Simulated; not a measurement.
# What HF and r²SCAN cost for C3H5Cl2

C3H5Cl2 (SMILES CC1[Cl+]C1Cl) has 10 atoms, and is taken here with a charge of +1 and with spin multiplicity 1. A run at the r²SCAN-D4/def2-SVP level (103 basis functions) needed 2.1 s, on 2 threads of an Arm Neoverse V1. Every run below took under ten seconds.

Neighbour distances: C–Cl 1.69 to 1.95 Å, C–C 1.48 Å, C–H 1.09 Å. Single points, run with an electronic-structure code. Each one ran with 2 threads of an Arm Neoverse V1.

| Method | Basis | Energy (hartree) | Wall time | Notes |
| --- | --- | --- | --- | --- |
| r²SCAN-D4 | def2-SVP (103 functions) | −1036.88214 | 2.1 s | no search from other starts |
| HF | STO-3G (38 functions) | −1023.98019 | 0.16 s |  |

No cost ratio is given, since the runs differ in settings.

The r²SCAN-D4/def2-SVP run was launched with `dft run input.yaml --threads 2 --pin off --max-ram 4350MiB --events-out events.jsonl --progress --plain --runs-dir runs`.

Each time is the wall time of a single run on a host shared with other jobs, which makes it rough. The program was a development build of December 2026, and later builds may differ in speed. Unless noted, its times include a search for a lower state from other starts. Results belong to these settings; their convergence is not shown here.
